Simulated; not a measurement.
# How long does B3LYP take for ZrN2H5Cl2F?

ZrN2H5Cl2F has 11 atoms, and is taken here as neutral and with spin multiplicity 1. A geometry optimisation at the B3LYP-D4/def2-SVP level (134 basis functions) took 41 s, on 4 threads of an Arm Neoverse V2. Every run below took under five minutes.

Neighbour distances at the start: Zr–Cl 2.37 Å, Zr–F 1.95 Å, Zr–N 2.00 Å, N–H 1.02 to 1.04 Å. No bond of normal length joins ZrNH2Cl2F and NH3, which come within 2.13 Å. Geometry optimisation, run with an electronic-structure code. Settings: def2-SVP (134 functions); core potential. B3LYP-D4 took 41 s on 4 threads of an Arm Neoverse V2. Result: energy −1179.74486 hartree, dipole 2.70 D.

Neighbour distances at the start: Zr–Cl 2.39 to 2.49 Å, Zr–F 1.89 Å, Zr–N 2.00 Å, N–H 1.00 to 1.03 Å. No bond of normal length joins ZrNH2Cl2F and NH3, which come within 2.58 Å. Geometry optimisation, run with an electronic-structure code. Settings: def2-SVP (134 functions); core potential. HF took 60 s on 2 threads of an Arm Neoverse V1. Result: energy −1176.65629 hartree, dipole 7.08 D.

The B3LYP-D4 run was launched with `dft run input.yaml --threads 4 --pin off --max-ram 5120MiB --backend cpu --events-out ev --progress --plain --runs-dir out`.

Each time is the wall time of a single run on a host shared with other jobs, which makes it rough. The times of the program are those of a development build of December 2026. Unless noted, its times include a search for a lower state from other starts. Results belong to these settings; their convergence is not shown here.
